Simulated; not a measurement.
# The cost of calculations on SiNH7O4

SiNH7O4 has 13 atoms, and is taken here as neutral and with spin multiplicity 1. A run at the CCSD(T)/def2-TZVPP level (295 basis functions) took 4.5 min, on 8 threads of an Intel Xeon at 2.7 GHz. Every run below took under five minutes.

Neighbour distances: Si–O 1.63 Å, Si–N 1.73 Å, O–H 0.96 to 0.98 Å, N–H 1.01 Å. No bond of normal length joins SiNH5O3 and H2O, which come within 1.99 Å. The geometry need not be a minimum. Single points, run with an electronic-structure code. Hardware for each run: 8 threads of an Intel Xeon at 2.7 GHz.

| Method | Basis | Energy (hartree) | Correlation energy (hartree) | HOMO–LUMO gap (eV) | Wall time | Notes |
| --- | --- | --- | --- | --- | --- | --- |
| LDA | def2-TZVPP (295 functions) | −645.97408 | – | – | 2.0 s |  |
| PBE-D4 | def2-TZVPP (295 functions) | −649.21823 | – | – | 2.3 s |  |
| B97M-V | def2-TZVPP (295 functions) | −649.57296 | – | – | 6.0 s |  |
| r²SCAN-D4 | def2-TZVPP (295 functions) | −649.55321 | – | – | 3.7 s |  |
| HF | STO-3G (41 functions) | −638.82611 | – | – | 0.40 s |  |
| B3LYP-D4 | def2-TZVPP (295 functions) | −649.79083 | – | – | 4.2 s |  |
| PBE0-D4 | def2-TZVPP (295 functions) | −649.25030 | – | 8.70 | 3.1 s |  |
| ωB97M-V | def2-TZVPP (295 functions) | −649.62253 | – | – | 7.0 s |  |
| PBE-QIDH | def2-TZVPP (295 functions) | −649.12153 | – | – | 7.5 s | 10 frozen orbitals |
| MP2 | def2-QZVPP (565 functions) | −648.76718 | −1.42847 | – | 36 s | 10 frozen orbitals |
| RPA@PBE | def2-TZVPP (295 functions) | −649.27017 | −2.02941 | – | 7.0 s | 10 frozen orbitals |
| CCSD(T) | def2-TZVPP (295 functions) | −648.70103 | −1.38957 | – | 4.5 min | 10 frozen orbitals |

With matching settings and hardware, PBE-QIDH/def2-TZVPP took about 3.3 times as long as PBE-D4/def2-TZVPP, RPA@PBE/def2-TZVPP about 3.1 times and CCSD(T)/def2-TZVPP about 120 times. No ratio to PBE-D4/def2-TZVPP is drawn for MP2/def2-QZVPP, since the runs differ in settings.

The CCSD(T)/def2-TZVPP run was launched with `dft run in.yaml --threads 8 --pin off --events-out ev --progress --plain --max-ram 19148MiB`.

Times are wall-clock times, each measured once on a host shared with other jobs, which makes it rough. The times of the program are those of a development build of December 2026. Unless noted, its times include a search for a lower state from other starts. Results belong to these settings; their convergence is not shown here.
